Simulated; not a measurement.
# C4H2BrClO: results and run times by method

C4H2BrClO (SMILES Clc1cc(Br)co1) has 9 atoms, and is taken here as neutral and with spin multiplicity 3, which need not be its ground state. A run at the PBE0/def2-SVPD level (187 basis functions) took 77 s, on 2 threads of an AMD EPYC (Zen 3). Every run below took under five minutes.

Neighbour distances include: C–Br 1.88 Å, C–Cl 1.71 Å, C–O 1.35 to 1.36 Å, C–C 1.37 to 1.44 Å. Single point, run with an electronic-structure code. Settings: def2-SVPD (187 functions); unrestricted. PBE0 took 77 s on 2 threads of an AMD EPYC (Zen 3). Result: energy −3261.72524 hartree.

Another geometry was used too. Neighbour distances include: C–Br 1.87 Å, C–Cl 1.70 Å, C–O 1.34 to 1.35 Å, C–C 1.36 to 1.42 Å. Single point, computed with an electronic-structure code. Settings: def2-SVP (130 functions); unrestricted; no search from other starts. r²SCAN-D4 took 18 s on 2 threads of an AMD EPYC (Zen 3). Result: energy −3262.24770 hartree.

The PBE0/def2-SVPD run was launched with `dft run input.yaml --threads 2 --pin off --max-ram 5220MiB --events-out events.jsonl --progress --plain --runs-dir runs`.

Times are wall-clock times, each measured once on a host shared with other jobs, which makes it rough. The times of the program are those of a development build of December 2026. Unless noted, its times include a search for a lower state from other starts. The results hold for the settings shown, and need not be converged.
